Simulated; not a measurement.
# The cost of calculations on AlSi2H7O3

AlSi2H7O3 has 13 atoms, and is taken here with a charge of +1 and with spin multiplicity 2. A run at the MP2/def2-QZVPP level (591 basis functions) finished in 38 s, on one NVIDIA H100 GPU and 1 thread of an AMD EPYC 7R13 (Zen 3). Every run below took under a minute.

Neighbour distances: Si–O 1.65 Å, Al–O 1.68 to 1.69 Å, Si–H 1.49 to 1.50 Å, O–H 0.96 Å. The geometry need not be a minimum. Single points, run with an electronic-structure code. Settings: unrestricted. Hardware for each run: one NVIDIA H100 GPU and 1 thread of an AMD EPYC 7R13 (Zen 3).

| Method | Basis | Energy (hartree) | Correlation energy (hartree) | Wall time | Notes |
| --- | --- | --- | --- | --- | --- |
| PBE | def2-TZVP (246 functions) | −1050.63161 | – | 27 s |  |
| r²SCAN | def2-TZVP (246 functions) | −1051.13098 | – | 31 s |  |
| B3LYP | def2-TZVP (246 functions) | −1051.38208 | – | 40 s |  |
| PBE0 | def2-TZVP (246 functions) | −1050.69255 | – | 14 s |  |
| ωB97M-V | def2-TZVP (246 functions) | −1051.14895 | – | 40 s |  |
| B2PLYP | def2-TZVP (246 functions) | −1050.79329 | – | 44 s | 18 frozen orbitals |
| MP2 | def2-TZVPP (317 functions) | −1049.45881 | −0.96968 | 20 s | 18 frozen orbitals |
| MP2 | def2-QZVPP (591 functions) | −1049.57590 | −1.04862 | 38 s | 18 frozen orbitals |

No ratio to PBE/def2-TZVP is drawn for the higher levels, because of different settings or searches for a lower state.

The MP2/def2-QZVPP run was launched with `dft run in.yaml --threads 1 --pin off --events-out ev --progress --plain --max-ram 24576MiB --backend cuda --devices 0, --max-vram 18GiB`.

Each time is the wall time of a single run on a host shared with other jobs, which makes it rough. Other jobs may have used the GPU too. The times of the program are those of a development build of December 2026. Unless noted, its times include a search for a lower state from other starts. Results belong to these settings; their convergence is not shown here.
